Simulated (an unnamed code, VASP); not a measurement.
SrHfBr6: PBEsol and r²SCAN

The system is a crystal of composition SrHfBr6. A relaxation of cell and atoms at the r²SCAN+rVV10 level (8 atoms, 4×4×4 k mesh) finished in 75 min in VASP, with 1 MPI rank on an AMD EPYC 9755.

Starting cell: 8 atoms, space group Fm-3m, edges of 7.891 Å, angles of 60°, 43.43 Å³ per atom. Relaxation of cell and atoms, computed with VASP 6.6.1. Settings: plane waves to 600 eV with PAW (Br, Hf_pv, Sr_sv); a 4×4×4 k mesh; no spin polarisation. r²SCAN+rVV10 took 75 min with 1 MPI rank on an AMD EPYC 9755. Result: relaxed volume 43.93 Å³/atom, gap 3.34 eV.

The time of r²SCAN+rVV10 includes a first step with PBE, which took 2.4 min. A busy host probably lengthened the run of r²SCAN+rVV10.

Starting cell: 8 atoms, space group Fm-3m, edges of 7.322 Å, angles of 60°, 34.70 Å³ per atom. Relaxation of cell and atoms, run with the unnamed code. Settings: plane waves to 420 eV with PAW; a 4×4×4 k mesh; no spin polarisation. PBEsol result: relaxed volume 43.43 Å³/atom, gap 2.89 eV.

Each step of the r²SCAN+rVV10 run was launched with:
    mpirun -np 1 vasp_std > vasp.out

Times are wall-clock times, each measured once on a host shared with other jobs, which makes it rough. The unnamed code was a development build of December 2026. Gaps are read on the k mesh, which can miss the band edges. Results belong to these settings; their convergence is not shown here.
